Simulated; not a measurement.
# Timings for Si2F2: PBE, CCSD(T) and more

Si2F2 has 4 atoms, and is taken here with a charge of +1 and with spin multiplicity 2. A run at the CCSD(T)/def2-TZVPP level (146 basis functions) needed 56 s, on 4 threads of an Arm Neoverse V1, building on an earlier run.

Neighbour distances: Si–Si 2.57 Å, Si–F 1.64 Å. Single points, run with an electronic-structure code. Settings: unrestricted; no search from other starts; started from an earlier run. Each run used 4 threads of an Arm Neoverse V1.

| Method | Basis | Energy (hartree) | Correlation energy (hartree) | Wall time | Notes |
| --- | --- | --- | --- | --- | --- |
| PBE-D4 | def2-TZVP (136 functions) | −778.03980 | – | 1.7 s |  |
| r²SCAN-D4 | def2-TZVP (136 functions) | −778.36978 | – | 3.6 s |  |
| PBE0-D4 | def2-TZVP (136 functions) | −778.07617 | – | 2.3 s |  |
| CCSD(T) | def2-TZVPP (146 functions) | −777.31710 | −0.70266 | 56 s | 12 frozen orbitals |

No ratio to PBE-D4/def2-TZVP is drawn for r²SCAN-D4/def2-TZVP, PBE0-D4/def2-TZVP or CCSD(T)/def2-TZVPP, because of different settings or a start from an earlier run.

The CCSD(T)/def2-TZVPP run was launched with `dft run in.yaml --threads 4 --pin off --events-out ev --progress --plain --max-ram 3916MiB`.

Each time is the wall time of a single run on a shared host, where other jobs can slow it. The times of the program are those of a development build of December 2026. The results hold for the settings shown, and need not be converged.
